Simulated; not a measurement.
# What PBE and r²SCAN cost for Ag16

The system is a slab of composition Ag16. A run at the r²SCAN level (16 atoms, 6×6×1 k mesh) took 2.8 min, on 4 threads of an Intel Xeon at 2.5 GHz (Skylake/Cascade Lake).

Cell: 16 atoms, edges of 5.784, 5.784 and 23.584 Å, angles of 90°, 90° and 60°. Single points with forces, computed with an electronic-structure code. Settings: a 6×6×1 k mesh; no spin polarisation.
- PBE (plane waves to 420 eV with PAW): 74 s on 4 threads of an Intel Xeon at 2.5 GHz (Skylake/Cascade Lake); no gap, largest force 0.162 eV/Å
- revPBE-D3(BJ) (plane waves to 420 eV with PAW): 80 s on 4 threads of an Intel Xeon at 2.5 GHz (Skylake/Cascade Lake); no gap, largest force 0.060 eV/Å
- r²SCAN (plane waves to 500 eV with PAW): 2.8 min on 4 threads of an Intel Xeon at 2.5 GHz (Skylake/Cascade Lake); no gap, largest force 0.092 eV/Å
- r²SCAN (plane waves to 500 eV with PAW): 4.9 s on one NVIDIA H100 GPU and 2 threads of an AMD EPYC 7R13 (Zen 3); no gap, largest force 0.092 eV/Å

No ratio to PBE is drawn for r²SCAN (CPU) or r²SCAN (GPU), since the runs differ in hardware or settings.

The r²SCAN (CPU) run was launched with `dft run input.yaml --threads 4 --pin off --max-ram 8192MiB --backend cpu --events-out ev --progress --plain --runs-dir out`.

Times are wall-clock times, each measured once on a host shared with other jobs, which makes it rough. Other jobs may have used the GPU too. The times of the program are those of a development build of December 2026. The results hold for the settings shown, and need not be converged.
